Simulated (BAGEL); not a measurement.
How long does B3LYP take for CH3GaOS?

CH3GaOS (SMILES O=[C](S)[GaH2]) has 7 atoms, and is taken here as neutral and with spin multiplicity 1. A run at the B3LYP/cc-pVDZ level (88 basis functions) needed 11 s in BAGEL, on 1 thread of an Arm Neoverse V2. Every run below took under a minute.

Neighbour distances include: Ga–C 2.04 Å, C–S 1.81 Å, C–O 1.20 Å, Ga–H 1.56 to 1.57 Å. Single points, computed with BAGEL 1.2.2. Settings: cc-pVDZ (88 functions); density fitting with qzvpp-jkfit. Hardware for each run: 1 thread of an Arm Neoverse V2.

Method  Energy (hartree)  HOMO–LUMO gap (eV)  Dipole (D)  Wall time
HF      −2435.19685       10.10               3.42        2.8 s
B3LYP   −2438.18929       3.65                2.69        11 s
PBE0    −2437.60347       4.15                2.82        9.9 s

No ratio to HF is drawn for B3LYP or PBE0, because of a very short run.

The B3LYP run was launched with:
    BAGEL_NUM_THREADS=1 BAGEL input.json > input.out

Each time is the wall time of a single run on a shared host, where other jobs can slow it. Results belong to these settings; their convergence is not shown here.
